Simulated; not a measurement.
# CH2GeSi: results and run times by method

CH2GeSi (SMILES C=[Si]=[Ge]) has 5 atoms, and is taken here as neutral and with spin multiplicity 1. A run at the r²SCAN-D4/def2-SVP level (74 basis functions) needed 1.7 s, on 1 thread of an Arm Neoverse V2. Every run below took under ten seconds.

Neighbour distances: Ge–Si 2.22 Å, Si–C 1.77 Å, C–H 1.08 Å. Single points, computed with an electronic-structure code. Each one ran with 1 thread of an Arm Neoverse V2.
- r²SCAN-D4 (def2-SVP, 74 functions; no search from other starts): 1.7 s; energy −2405.24931 hartree
- HF (STO-3G, 34 functions): 0.28 s; energy −2375.68143 hartree

No ratio is drawn from the two times, since the runs differ in settings.

The r²SCAN-D4/def2-SVP run was launched with `dft run input.yaml --threads 1 --pin off --max-ram 2610MiB --events-out events.jsonl --progress --plain --runs-dir runs`.

Times are wall-clock times, each measured once on a host shared with other jobs, which makes it rough. The program was a development build of December 2026, and later builds may differ in speed. Unless noted, its times include a search for a lower state from other starts. Results belong to these settings; their convergence is not shown here.
